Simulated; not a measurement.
The cost of calculations on LiLa15O23

The system is a supercell of composition LiLa15O23 with a charge of +1 per cell. A run at the HSE06 level (39 atoms, 1×1×1 shifted k mesh) needed 4.9 min, on 8 threads of an Intel Xeon 6975P-C (Granite Rapids), building on an earlier run. Every run below took under ten minutes.

Cell: 39 atoms, edges of 7.881, 7.881 and 12.376 Å, angles of 90°, 90° and 120°, 17.07 Å³ per atom. Single points with forces, computed with an electronic-structure code. Settings: a 1×1×1 shifted k mesh; spin-polarised; total moment held. Each one ran with 8 threads of an Intel Xeon 6975P-C (Granite Rapids).

Method  Basis                         Gap (eV)  Largest force (eV/Å)  Net moment (μB)  Wall time  Notes
PBE     PAW (an earlier set), 550 eV  0.08      0.023                 1.00             14 s
r²SCAN  PAW (an earlier set), 500 eV  0.13      0.139                 1.00             24 s
HSE06   PAW (an earlier set), 420 eV  0.65      1.234                 1.00             4.9 min    started from an earlier run; also populations, field gradients and analysis of states

No ratio to PBE is drawn for r²SCAN or HSE06, since the runs differ in settings.

The HSE06 run was launched with:
    dft run input.yaml --threads 8 --pin off --max-ram 19783MiB --backend cpu --events-out ev --progress --plain --runs-dir out

Times are wall-clock times, each measured once on a host shared with other jobs, which makes it rough. The times of the program are those of a development build of December 2026. With spin, its times can include a search for a lower state. Gaps lie between the cell's highest filled and lowest empty level on the k mesh. The 1×1×1 mesh is coarse, and a denser one would cost more. The results hold for the settings shown, and need not be converged.
